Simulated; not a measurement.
# What PBE and CCSD(T) cost for BSiH3F2

BSiH3F2 has 7 atoms, and is taken here as neutral and with spin multiplicity 1. A run at the CCSD(T)/def2-TZVPP level (177 basis functions) needed 13 s, on 2 threads of an AMD EPYC 9R45 (Zen 5).

Neighbour distances include: Si–F 1.71 Å, B–Si 2.04 Å, B–F 1.73 Å, F–H 0.98 Å. Single points, computed with an electronic-structure code. Settings: def2-TZVPP (177 functions). Hardware for each run: 2 threads of an AMD EPYC 9R45 (Zen 5).
- PBE-D4: 0.65 s; energy −515.53544 hartree
- r²SCAN-D4: 1.1 s; energy −515.78195 hartree
- B3LYP-D4: 0.90 s; energy −515.95025 hartree
- PBE0-D4: 0.90 s; energy −515.56368 hartree, HOMO–LUMO gap 3.74 eV
- ωB97M-V: 2.5 s; energy −515.82952 hartree
- CCSD(T) (8 frozen orbitals): 13 s; energy −515.09936 hartree, correlation energy −0.78922 hartree

With matching settings and hardware, ωB97M-V took about 2.2 times as long as r²SCAN-D4, and CCSD(T) about 12 times. No ratio to r²SCAN-D4 is drawn for B3LYP-D4 or PBE0-D4, because of a very short run.

The CCSD(T) run was launched with `dft run in.yaml --threads 2 --pin off --events-out ev --progress --plain --max-ram 4352MiB`.

Each time is the wall time of a single run on a shared host, where other jobs can slow it. The program was a development build of December 2026, and later builds may differ in speed. Unless noted, its times include a search for a lower state from other starts. The results hold for the settings shown, and need not be converged.
